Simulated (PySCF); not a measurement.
# C8H9P: results and run times by method

C8H9P (SMILES c1cc(C2CC2)ccp1) has 18 atoms, and is taken here as neutral and with spin multiplicity 1. An NMR calculation at the PBE0/pcSseg-1 level (205 basis functions) took 31 s in PySCF, on 1 thread of an Intel Xeon 6975P-C (Granite Rapids). Every run below took under a minute.

Neighbour distances: C–P 1.74 Å, C–C 1.39 to 1.51 Å, C–H 1.09 to 1.10 Å. NMR calculations, computed with PySCF 2.14.0 (with in-house routines). Settings: pcSseg-1 (205 functions); density fitting. Each one ran with 1 thread of an Intel Xeon 6975P-C (Granite Rapids).

| Method | Mean C shielding (ppm) | Mean H shielding (ppm) | HOMO–LUMO gap (eV) | Wall time | Notes |
| --- | --- | --- | --- | --- | --- |
| PBE0 | 83.7 | 26.93 | 5.27 | 31 s | continuum solvent, cyclohexane |
| ωB97X-D | 83.1 | 27.12 | 8.59 | 40 s |  |

No cost ratio is given, since the runs differ in settings.

Times are wall-clock times, each measured once on a host shared with other jobs, which makes it rough. Results belong to these settings; their convergence is not shown here.
